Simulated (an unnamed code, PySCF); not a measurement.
# What r²SCAN cost for C5H5NSSi

C5H5NSSi (SMILES C#Cc1csc([SiH3])n1) has 13 atoms, and is taken here as neutral and with spin multiplicity 1.

Neighbour distances include: C–S 1.71 to 1.77 Å, Si–C 1.88 Å, C–N 1.28 to 1.36 Å, C–C 1.20 to 1.41 Å. Single points, run with the unnamed code. Hardware for each run: 2 threads of an Intel Xeon at 2.7 GHz.

| Method | Basis | Energy (hartree) | HOMO–LUMO gap (eV) | Wall time | Notes |
| --- | --- | --- | --- | --- | --- |
| r²SCAN-D4 | def2-SVP (145 functions) | −935.29613 | 4.00 | 3.3 s | no search from other starts |
| HF | STO-3G (53 functions) | −922.35956 | – | 0.63 s |  |

Neighbour distances include: C–S 1.71 to 1.77 Å, Si–C 1.88 Å, C–N 1.28 to 1.36 Å, C–C 1.20 to 1.41 Å. Single point, run with PySCF 2.14.0 (with in-house routines). Settings: def2-SVP (145 functions); density fitting; continuum solvent, cyclohexane; PBE0. Result: energy −934.93736 hartree, HOMO–LUMO gap 5.58 eV, dipole 1.57 D.

The r²SCAN-D4/def2-SVP run was launched with `dft run input.yaml --threads 2 --pin off --max-ram 5220MiB --events-out events.jsonl --progress --plain --runs-dir runs`.

Each time is the wall time of a single run on a shared host, where other jobs can slow it. The unnamed code was a development build of December 2026, and later builds may differ in speed. Unless noted, its times include a search for a lower state from other starts. The results hold for the settings shown, and need not be converged.
